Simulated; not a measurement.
# Timings for C3H9S3Tb: PBE and PBE0

C3H9S3Tb has 16 atoms, and is taken here with a charge of +1 and with spin multiplicity 6, which need not be its ground state. A run at the PBE0-D4/def2-TZVP level (351 basis functions) needed 9.9 min, on 4 threads of an Intel Xeon 6975P-C (Granite Rapids).

Neighbour distances include: Tb–S 2.53 to 2.56 Å, Tb–C 2.84 to 3.27 Å, C–S 1.83 to 1.84 Å, Tb–H 2.37 to 2.61 Å. Single points, computed with an electronic-structure code. Settings: def2-TZVP (351 functions); unrestricted; no search from other starts; core potential. Each run used 4 threads of an Intel Xeon 6975P-C (Granite Rapids).

| Method | Energy (hartree) | Wall time | Notes |
| --- | --- | --- | --- |
| PBE-D4 | −2137.22087 | 38 s | started from an earlier run |
| PBE0-D4 | −2137.17078 | 9.9 min |  |

No ratio is drawn from the two times, since the runs differ in settings. ⟨S²⟩ of the unrestricted determinant reaches 9.77, against 8.75 for a pure spin state.

The PBE0-D4 run was launched with `dft run in.yaml --threads 4 --pin off --events-out ev --progress --plain --max-ram 6963MiB`.

Times are wall-clock times, each measured once on a host shared with other jobs, which makes it rough. The program was a development build of December 2026, and later builds may differ in speed. The results hold for the settings shown, and need not be converged.
